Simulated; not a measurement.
The cost of calculations on Ca2AsI

The system is a crystal of composition Ca2AsI. A relaxation of cell and atoms at the r²SCAN+rVV10 level (4 atoms, 6×6×4 k mesh) finished in 56 s, on 2 threads of an Arm Neoverse V2.

Starting cell: 4 atoms, space group P-6m2, edges of 5.234, 5.234 and 5.974 Å, angles of 90°, 90° and 120°, 35.43 Å³ per atom. Relaxation of cell and atoms, computed with an electronic-structure code. Further output: fields on a grid. Settings: plane waves to 500 eV with PAW; a 6×6×4 k mesh; no spin polarisation. r²SCAN+rVV10 took 56 s on 2 threads of an Arm Neoverse V2. Result: relaxed volume 36.04 Å³/atom, gap 1.48 eV.

Starting cell: 4 atoms, space group P-6m2, edges of 3.646, 3.646 and 9.905 Å, angles of 90°, 90° and 120°, 28.51 Å³ per atom. Relaxation of cell and atoms, run with an electronic-structure code. Settings: plane waves to 420 eV with PAW; a 4×4×2 k mesh; no spin polarisation. PBE took 21 s on 1 thread of an Arm Neoverse V2. Result: relaxed volume 34.86 Å³/atom, no gap.

The r²SCAN+rVV10 run was launched with:
    dft run input.yaml --threads 2 --pin off --max-ram 2211MiB --backend cpu --events-out ev --progress --plain --runs-dir out

Each time is the wall time of a single run on a shared host, where other jobs can slow it. The program was a development build of December 2026, and later builds may differ in speed. Gaps are read on the k mesh, which can miss the band edges. The 4×4×2 mesh is coarse, and a denser one would cost more. The results hold for the settings shown, and need not be converged.
